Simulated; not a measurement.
Mg4: results and run times by method

Mg4 has 4 atoms, and is taken here as neutral and with spin multiplicity 1. A run at the CCSD(T)/def2-TZVPP level (128 basis functions) finished in 34 s, on 4 threads of an Arm Neoverse N1, building on an earlier run. Every run below took under a minute.

Neighbour distances: Mg–Mg 3.03 Å. Single points, computed with an electronic-structure code. Hardware for each run: 4 threads of an Arm Neoverse N1.

Method    Basis                       Energy (hartree)  Correlation energy (hartree)  HOMO–LUMO gap (eV)  Wall time  Notes
PBE       def2-TZVP (128 functions)   −799.82796        –                             2.00                1.7 s      no search from other starts; started from an earlier run; also forces
revPBE    def2-TZVP (128 functions)   −800.14192        –                             1.98                1.3 s      no search from other starts; started from an earlier run
B97M-V    def2-TZVP (128 functions)   −800.12967        –                             2.10                7.5 s      no search from other starts; started from an earlier run
r²SCAN    def2-TZVP (128 functions)   −800.19508        –                             2.08                3.8 s      no search from other starts; started from an earlier run
HF        def2-TZVP (128 functions)   −798.40807        –                             6.30                1.1 s      no search from other starts; started from an earlier run
B3LYP     6-31G (52 functions)        −800.32393        –                             2.94                1.2 s      no search from other starts
LC-ωPBE   def2-TZVP (128 functions)   −799.96696        –                             6.34                2.0 s      no search from other starts; started from an earlier run
PBE0      def2-TZVP (128 functions)   −799.89419        –                             3.10                2.8 s      started from an earlier run
PBE-QIDH  def2-TZVP (128 functions)   −799.74285        –                             –                   3.9 s      4 frozen orbitals; no search from other starts; started from an earlier run
MP2       def2-TZVP (128 functions)   −799.21002        −0.80193                      –                   1.9 s      4 frozen orbitals; no search from other starts; started from an earlier run
RPA@PBE   def2-TZVP (128 functions)   −799.62244        −1.23698                      –                   3.2 s      4 frozen orbitals; no search from other starts; started from an earlier run
CCSD(T)   def2-TZVPP (128 functions)  −799.26368        −0.85558                      –                   34 s       4 frozen orbitals; no search from other starts; started from an earlier run

No ratio to PBE/def2-TZVP is drawn for the higher levels, since the runs differ in settings.

The CCSD(T)/def2-TZVPP run was launched with:
    dft run in.yaml --threads 4 --pin off --events-out ev --progress --plain --max-ram 3916MiB

Each time is the wall time of a single run on a shared host, where other jobs can slow it. The times of the program are those of a development build of December 2026. Unless noted, its times include a search for a lower state from other starts. The results hold for the settings shown, and need not be converged.
